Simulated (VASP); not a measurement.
# The cost of calculations on V3TeO2

The system is a crystal of composition V3TeO2. A run at the r²SCAN level (6 atoms, 8×8×6 k mesh) took 12 min in VASP, with 1 MPI rank on an AMD EPYC (Zen 5).

Cell: 6 atoms, space group P4mm, edges of 3.843, 3.843 and 6.628 Å, angles of 90°, 16.31 Å³ per atom. Single points with forces, stress and fields on a grid, run with VASP 6.6.1. Settings: an 8×8×6 k mesh; no spin polarisation. Each one ran with 1 MPI rank on an AMD EPYC (Zen 5).
- PBE (plane waves to 600 eV with PAW (O, Te, V_sv)): 3.5 min; no gap, pressure 0.4 GPa, largest force 0.139 eV/Å
- r²SCAN (plane waves to 660 eV with PAW (O, Te, V_sv)): 12 min; no gap, pressure −2.1 GPa, largest force 0.084 eV/Å

No cost ratio is given, since the runs differ in settings. The time of r²SCAN includes a first step with PBE, which took 3.3 min.

Each step of the r²SCAN run was launched with `mpirun -np 1 vasp_std > vasp.out`.

Each time is the wall time of a single run on a host shared with other jobs, which makes it rough. The results hold for the settings shown, and need not be converged.
